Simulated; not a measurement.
How long does MP2 take for Mo3P3?

Mo3P3 has 6 atoms, and is taken here as neutral and with spin multiplicity 4, which need not be its ground state. A run at the MP2/def2-TZVP level (231 basis functions) took 22 s, on 4 threads of an AMD EPYC 7R43 (Zen 3), building on an earlier run.

Neighbour distances: Mo–Mo 2.11 to 2.84 Å, Mo–P 2.35 to 3.18 Å, P–P 2.17 Å. Single points, computed with an electronic-structure code. Settings: def2-TZVP (231 functions); unrestricted; no search from other starts; core potential; started from an earlier run. Each one ran with 4 threads of an AMD EPYC 7R43 (Zen 3).

Method     Energy (hartree)  Correlation energy (hartree)  Wall time  Notes
PBE-D4     −1228.45374       –                             13 s
r²SCAN-D4  −1228.82005       –                             44 s
HF         −1224.80270       –                             43 s
LC-ωPBE    −1228.35814       –                             45 s
PBE0-D4    −1228.35509       –                             55 s
MP2        −1226.44119       −1.63847                      22 s       15 frozen orbitals

No ratio to PBE-D4 is drawn for the higher levels, because of a start from an earlier run. ⟨S²⟩ of the unrestricted determinant reaches 7.61, against 3.75 for a pure spin state.

The MP2 run was launched with:
    dft run in.yaml --threads 4 --pin off --events-out ev --progress --plain --max-ram 4787MiB

Each time is the wall time of a single run on a host shared with other jobs, which makes it rough. The program was a development build of December 2026, and later builds may differ in speed. The results hold for the settings shown, and need not be converged.
